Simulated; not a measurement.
# The cost of calculations on C5H9BN2

C5H9BN2 (SMILES CC#CB1NCCN1) has 17 atoms, and is taken here as neutral and with spin multiplicity 1. A run at the CCSD(T)/def2-SVP level (157 basis functions) finished in 48 s, on 4 threads of an Arm Neoverse V1. Every run below took under a minute.

Neighbour distances include: C–N 1.46 Å, C–C 1.22 to 1.54 Å, B–N 1.43 Å, B–C 1.53 Å. Single points, computed with an electronic-structure code. Hardware for each run: 4 threads of an Arm Neoverse V1.

| Method | Basis | Energy (hartree) | Correlation energy (hartree) | Wall time | Notes |
| --- | --- | --- | --- | --- | --- |
| MP2 | def2-TZVPP (374 functions) | −329.63705 | −1.31508 | 11 s | 8 frozen orbitals |
| CCSD(T) | def2-SVP (157 functions) | −329.13983 | −1.18131 | 48 s | 8 frozen orbitals |

No ratio is drawn from the two times, since the runs differ in settings.

Another geometry was used too. Neighbour distances include: C–N 1.45 Å, C–C 1.20 to 1.54 Å, B–N 1.41 Å, B–C 1.51 Å. Single point, run with an electronic-structure code. Settings: def2-SVP (157 functions); no search from other starts. r²SCAN-D4 took 2.0 s on 4 threads of an Arm Neoverse V1. Result: energy −329.88931 hartree.

The CCSD(T)/def2-SVP run was launched with `dft run input.yaml --threads 4 --pin off --max-ram 7830MiB --events-out events.jsonl --progress --plain --runs-dir runs`.

Each time is the wall time of a single run on a host shared with other jobs, which makes it rough. The times of the program are those of a development build of December 2026. Unless noted, its times include a search for a lower state from other starts. Results belong to these settings; their convergence is not shown here.
